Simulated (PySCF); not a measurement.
# C5H3F4NO at 2 levels of theory: results, times and hardware

C5H3F4NO (SMILES N#CC1C(F)OC1C(F)(F)F) has 14 atoms, and is taken here as neutral and with spin multiplicity 1. An NMR calculation at the PBE0/pcSseg-1 level (202 basis functions) took 37 s in PySCF, on 1 thread of an Arm Neoverse V1. Every run below took under five minutes.

Neighbour distances include: C–F 1.33 to 1.34 Å, C–O 1.40 to 1.42 Å, C–N 1.16 Å, C–C 1.45 to 1.54 Å. TDDFT calculation with polarisability, computed with PySCF 2.14.0 (with in-house routines). Settings: def2-SVPD (259 functions); density fitting; continuum solvent, chloroform. CAM-B3LYP (6 singlets) took 94 s on 1 thread of an Arm Neoverse V1. Result: lowest singlet excitation 7.39 eV, HOMO–LUMO gap 11.46 eV.

The geometry is the same as above. NMR calculation, computed with PySCF 2.14.0 (with in-house routines). Settings: pcSseg-1 (202 functions); density fitting; continuum solvent, water. PBE0 took 37 s on 1 thread of an Arm Neoverse V1. Result: mean C shielding 90.4 ppm, mean H shielding 26.04 ppm, HOMO–LUMO gap 8.78 eV.

Each time is the wall time of a single run on a host shared with other jobs, which makes it rough. The results hold for the settings shown, and need not be converged.
